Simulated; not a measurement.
# What PBE and CCSD(T) cost for Al4N4

Al4N4 has 8 atoms, and is taken here as neutral and with spin multiplicity 1. A run at the CCSD(T)/def2-SVPD level (176 basis functions) took 29 s, on 4 threads of an Arm Neoverse V2, building on an earlier run. Every run below took under a minute.

Neighbour distances: Al–Al 2.81 Å, Al–N 1.75 Å. Single points, computed with an electronic-structure code. Settings: no search from other starts. Each run used 4 threads of an Arm Neoverse V2.

| Method | Basis | Energy (hartree) | Correlation energy (hartree) | HOMO–LUMO gap (eV) | Wall time | Notes |
| --- | --- | --- | --- | --- | --- | --- |
| PBE-D4 | def2-TZVPD (320 functions) | −1188.15535 | – | 1.76 | 4.6 s | started from an earlier run |
| PBE0-D4 | def2-TZVPD (320 functions) | −1188.21112 | – | 3.65 | 8.5 s |  |
| PBE-QIDH | def2-TZVPD (320 functions) | −1187.81859 | – | – | 15 s | 24 frozen orbitals; started from an earlier run |
| CCSD(T) | def2-SVPD (176 functions) | −1186.02084 | −0.99995 | – | 29 s | 24 frozen orbitals; started from an earlier run |

No ratio to PBE-D4/def2-TZVPD is drawn for PBE0-D4/def2-TZVPD, PBE-QIDH/def2-TZVPD or CCSD(T)/def2-SVPD, because of different settings or a start from an earlier run.

The CCSD(T)/def2-SVPD run was launched with `dft run in.yaml --threads 4 --pin off --events-out ev --progress --plain --max-ram 4787MiB`.

Each time is the wall time of a single run on a host shared with other jobs, which makes it rough. The program was a development build of December 2026, and later builds may differ in speed. Results belong to these settings; their convergence is not shown here.
